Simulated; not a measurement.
# The cost of calculations on CHGaO

CHGaO has 4 atoms, and is taken here as neutral and with spin multiplicity 1. A run at the CCSDT(Q)/cc-pVDZ level (60 basis functions) finished in 65 s, on 1 thread of an Arm Neoverse V1.

Neighbour distances: Ga–C 2.01 Å, C–O 1.28 Å, O–H 0.98 Å. Single points, computed with an electronic-structure code. Settings: cc-pVDZ (60 functions). Each one ran with 1 thread of an Arm Neoverse V1.

| Method | Energy (hartree) | Correlation energy (hartree) | Dipole (D) | Wall time | Notes |
| --- | --- | --- | --- | --- | --- |
| PBE | −2038.21740 | – | – | 8.0 s | unrestricted |
| r²SCAN | −2038.55942 | – | 2.77 | 30 s | unrestricted; also forces |
| HF | −2036.42307 | – | – | 6.0 s | unrestricted |
| B3LYP | −2038.68472 | – | – | 8.5 s | unrestricted |
| PBE0 | −2038.24017 | – | – | 2.1 s |  |
| ωB97M-V | −2038.49123 | – | 2.56 | 45 s | unrestricted; also forces |
| B2PLYP | −2038.10847 | – | – | 12 s | 16 frozen orbitals; unrestricted |
| MP2 | −2036.74619 | −0.34357 | – | 1.2 s | 16 frozen orbitals |
| RPA@PBE | −2036.93332 | −0.55541 | – | 11 s | 16 frozen orbitals; unrestricted |
| MRCISD+Q(8,8) | −2036.78674 | – | – | 14 s | frozen core |
| SC-NEVPT2(8,8) | −2036.74185 | – | – | 11 s | frozen core |
| CCSD(T) | −2036.79025 | −0.38763 | – | 5.0 s | 16 frozen orbitals; also forces |
| BCCD(T) | −2036.79032 | −0.38770 | – | 2.9 s | 16 frozen orbitals |
| CCSDT(Q) | −2036.79312 | −0.39050 | – | 65 s | 16 frozen orbitals |

With matching settings and hardware, SC-NEVPT2(8,8) took about 5.1 times as long as PBE0, BCCD(T) about 1.4 times and CCSDT(Q) about 31 times. No ratio to PBE0 is drawn for B2PLYP, RPA@PBE or CCSD(T), since the runs differ in settings. ⟨S²⟩ of the unrestricted determinant reaches 0.97, against 0.00 for a pure spin state. CCSDT(Q) lies 2.87 millihartree below CCSD(T).

The CCSDT(Q) run was launched with `dft run in.yaml --threads 1 --pin off --events-out ev --progress --plain --max-ram 2393MiB`.

Times are wall-clock times, each measured once on a shared host, where other jobs can slow it. The times of the program are those of a development build of December 2026. Unless noted, its times include a search for a lower state from other starts. Results belong to these settings; their convergence is not shown here.
